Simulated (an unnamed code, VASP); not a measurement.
# How long does HSE06 take for CmIr2?

The system is a crystal of composition CmIr2. A run at the HSE06 level (6 atoms, 6×6×6 k mesh) took 2.4 min in the unnamed code, on 4 threads of an Intel Xeon 6975P-C (Granite Rapids), building on an earlier run.

Cell: 6 atoms, space group Fd-3m, edges of 5.406 Å, angles of 60°, 18.62 Å³ per atom. Single points with forces, stress and populations, computed with the unnamed code. Settings: plane waves to 420 eV with PAW; a 6×6×6 k mesh. Hardware for each run: 4 threads of an Intel Xeon 6975P-C (Granite Rapids).
- PBE+U (U = 2 eV on Cm; no spin polarisation): 4.6 s; no gap, pressure −5.1 GPa
- HSE06 (spin-polarised; started from an earlier run; also fields on a grid): 2.4 min; no gap, pressure −5.3 GPa, net moment 14.13 μB

No ratio is drawn from the two times, since the runs differ in settings.

Another cell: 6 atoms, space group Fd-3m, edges of 5.364 Å, angles of 60°, 18.19 Å³ per atom. Single point with populations, run with VASP 6.6.1. Settings: plane waves to 800 eV with PAW (Cm, Ir); a 6×6×6 k mesh; spin-polarised; r²SCAN-D4+U (U = 2 eV on Cm). Result: no gap, pressure −5.8 GPa, net moment 2.02 μB.

The HSE06 run was launched with `dft run input.yaml --threads 4 --pin off --max-ram 8192MiB --backend cpu --events-out ev --progress --plain --runs-dir out`.

Each time is the wall time of a single run on a host shared with other jobs, which makes it rough. The unnamed code was a development build of December 2026, and later builds may differ in speed. With spin, its times can include a search for a lower state. Some runs may not have reached the lowest state. Results belong to these settings; their convergence is not shown here.
